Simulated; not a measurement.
# CGeSi: results and run times by method

CGeSi has 3 atoms, and is taken here as neutral and with spin multiplicity 5, which need not be its ground state. A run at the CCSD(T)/cc-pVDZ level (59 basis functions) needed 36 s, on 1 thread of an Arm Neoverse V2. Every run below took under a minute.

Neighbour distances: Ge–C 1.87 Å, Si–C 1.75 Å. Single points, run with an electronic-structure code. Settings: cc-pVDZ (59 functions). Hardware for each run: 1 thread of an Arm Neoverse V2.

| Method | Energy (hartree) | Correlation energy (hartree) | Wall time | Notes |
| --- | --- | --- | --- | --- |
| PBE | −2403.81852 | – | 9.5 s | unrestricted |
| revPBE | −2404.10506 | – | 10 s | unrestricted |
| r²SCAN | −2404.26336 | – | 31 s | unrestricted |
| HF | −2401.93500 | – | 7.5 s | unrestricted |
| B3LYP | −2404.38241 | – | 10 s | unrestricted |
| PBE0 | −2403.88934 | – | 8.5 s | unrestricted |
| ωB97M-V | −2404.17005 | – | 30 s | unrestricted |
| B2PLYP | −2403.73258 | – | 14 s | 20 frozen orbitals; unrestricted |
| RPA@PBE | −2402.30962 | −0.44972 | 15 s | 20 frozen orbitals; unrestricted |
| SC-NEVPT2(12,11) | −2402.15788 | – | 39 s | frozen core; restricted open-shell |
| CCSD(T) | −2402.19382 | −0.27363 | 36 s | 20 frozen orbitals; unrestricted |

No ratio to PBE is drawn for the higher levels, because of different settings or searches for a lower state. Some correlated runs don't start from the lowest Hartree–Fock determinant. ⟨S²⟩ of the unrestricted determinant reaches 6.22, against 6.00 for a pure spin state. The T1 diagnostic reaches 0.077, so coupled cluster is less dependable here than usual.

The CCSD(T) run was launched with `dft run in.yaml --threads 1 --pin off --events-out ev --progress --plain --max-ram 2393MiB`.

Each time is the wall time of a single run on a shared host, where other jobs can slow it. The times of the program are those of a development build of December 2026. Unless noted, its times include a search for a lower state from other starts. The results hold for the settings shown, and need not be converged.
